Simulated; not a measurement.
# How long does r²SCAN take for AlBSiNH6?

AlBSiNH6 (SMILES B[NH][AlH][SiH2+]) has 10 atoms, and is taken here with a charge of +1 and with spin multiplicity 1. A run at the r²SCAN-D4/def2-SVP level (94 basis functions) needed 0.80 s, on 2 threads of an Intel Xeon 6975P-C (Granite Rapids).

Neighbour distances include: Al–Si 2.51 Å, Al–N 1.80 Å, B–N 1.41 Å, Si–H 1.48 Å. Single points, computed with an electronic-structure code. Hardware for each run: 2 threads of an Intel Xeon 6975P-C (Granite Rapids).

| Method | Basis | Energy (hartree) | HOMO–LUMO gap (eV) | Wall time | Notes |
| --- | --- | --- | --- | --- | --- |
| r²SCAN-D4 | def2-SVP (94 functions) | −614.51644 | 1.98 | 0.80 s | no search from other starts |
| HF | STO-3G (34 functions) | −606.11009 | – | 0.10 s |  |

No cost ratio is given, since the runs differ in settings.

The r²SCAN-D4/def2-SVP run was launched with `dft run input.yaml --threads 2 --pin off --max-ram 4350MiB --events-out events.jsonl --progress --plain --runs-dir runs`.

Times are wall-clock times, each measured once on a shared host, where other jobs can slow it. The times of the program are those of a development build of December 2026. Unless noted, its times include a search for a lower state from other starts. Results belong to these settings; their convergence is not shown here.
